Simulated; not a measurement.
# Timings for SiTe4: PBE, CCSD(T) and more

SiTe4 has 5 atoms, and is taken here as neutral and with spin multiplicity 1. A run at the CCSD(T)/def2-SVP level (122 basis functions) took 48 s, on 4 threads of an Arm Neoverse V1, building on an earlier run. Every run below took under a minute.

Neighbour distances: Te–Te 2.61 to 3.18 Å, Si–Te 2.65 to 2.68 Å. Single points, run with an electronic-structure code. Settings: no search from other starts; core potential; started from an earlier run. Hardware for each run: 4 threads of an Arm Neoverse V1.

| Method | Basis | Energy (hartree) | Correlation energy (hartree) | HOMO–LUMO gap (eV) | Dipole (D) | Wall time | Notes |
| --- | --- | --- | --- | --- | --- | --- | --- |
| PBE-D4 | def2-TZVP (237 functions) | −1361.56980 | – | 0.64 | 2.09 | 4.7 s | also forces |
| r²SCAN-D4 | def2-TZVP (237 functions) | −1362.10493 | – | 0.74 | – | 9.0 s |  |
| HF | def2-TZVP (237 functions) | −1356.99994 | – | 6.04 | – | 9.5 s |  |
| PBE0-D4 | def2-TZVP (237 functions) | −1361.64222 | – | 1.96 | – | 8.5 s |  |
| PBE-QIDH | def2-TZVP (237 functions) | −1360.87956 | – | – | – | 15 s | 21 frozen orbitals |
| CCSD(T) | def2-SVP (122 functions) | −1357.48407 | −0.63176 | – | – | 48 s | 21 frozen orbitals |

No ratio to PBE-D4/def2-TZVP is drawn for the higher levels, since the runs differ in settings.

The CCSD(T)/def2-SVP run was launched with `dft run in.yaml --threads 4 --pin off --events-out ev --progress --plain --max-ram 4787MiB`.

Times are wall-clock times, each measured once on a shared host, where other jobs can slow it. The times of the program are those of a development build of December 2026. The results hold for the settings shown, and need not be converged.
